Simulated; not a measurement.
# CH6InNTe: results and run times by method

CH6InNTe has 10 atoms, and is taken here with a charge of +1 and with spin multiplicity 2. A run at the CCSD(T)/def2-TZVPP level (246 basis functions) needed 35 s, on one NVIDIA H100 GPU and 2 threads of an AMD EPYC 7R13 (Zen 3). Every run below took under five minutes.

Neighbour distances include: In–Te 2.70 Å, In–N 2.02 Å, In–C 2.14 Å, Te–H 1.66 Å. Single points, computed with an electronic-structure code. Settings: unrestricted; core potential.

| Method | Basis | Energy (hartree) | Correlation energy (hartree) | Wall time | Hardware | Notes |
| --- | --- | --- | --- | --- | --- | --- |
| PBE-D4 | def2-TZVPP (246 functions) | −554.29670 | – | 19 s | 2 threads, AMD EPYC 7R13 (Zen 3) |  |
| r²SCAN-D4 | def2-TZVPP (246 functions) | −554.54021 | – | 30 s | 2 threads, AMD EPYC 7R13 (Zen 3) |  |
| B3LYP-D4 | def2-TZVPP (246 functions) | −554.58862 | – | 27 s | 2 threads, AMD EPYC 7R13 (Zen 3) |  |
| PBE0-D4 | def2-TZVPP (246 functions) | −554.31498 | – | 26 s | 2 threads, AMD EPYC 7R13 (Zen 3) |  |
| ωB97M-V | def2-TZVPP (246 functions) | −554.27401 | – | 68 s | 2 threads, AMD EPYC 7R13 (Zen 3) |  |
| B2PLYP | def2-TZVPP (246 functions) | −553.93577 | – | 65 s | 2 threads, AMD EPYC 7R13 (Zen 3) | 10 frozen orbitals |
| MP2 | def2-QZVPP (458 functions) | −553.33377 | −1.49307 | 25 s | 1 × NVIDIA H100 + 2 threads, AMD EPYC 7R13 (Zen 3) | 10 frozen orbitals |
| CCSD(T) | def2-TZVPP (246 functions) | −552.98752 | −1.15492 | 35 s | 1 × NVIDIA H100 + 2 threads, AMD EPYC 7R13 (Zen 3) | 10 frozen orbitals |

No ratio to PBE-D4/def2-TZVPP is drawn for the higher levels, because of different hardware or settings or searches for a lower state. A busy host probably lengthened the run of MP2/def2-QZVPP.

The CCSD(T)/def2-TZVPP run was launched with `dft run in.yaml --threads 2 --pin off --events-out ev --progress --plain --max-ram 32768MiB --backend cuda --devices 0, --max-vram 18GiB`.

Each time is the wall time of a single run on a host shared with other jobs, which makes it rough. Other jobs may have used the GPU too. The program was a development build of December 2026, and later builds may differ in speed. Unless noted, its times include a search for a lower state from other starts. Results belong to these settings; their convergence is not shown here.
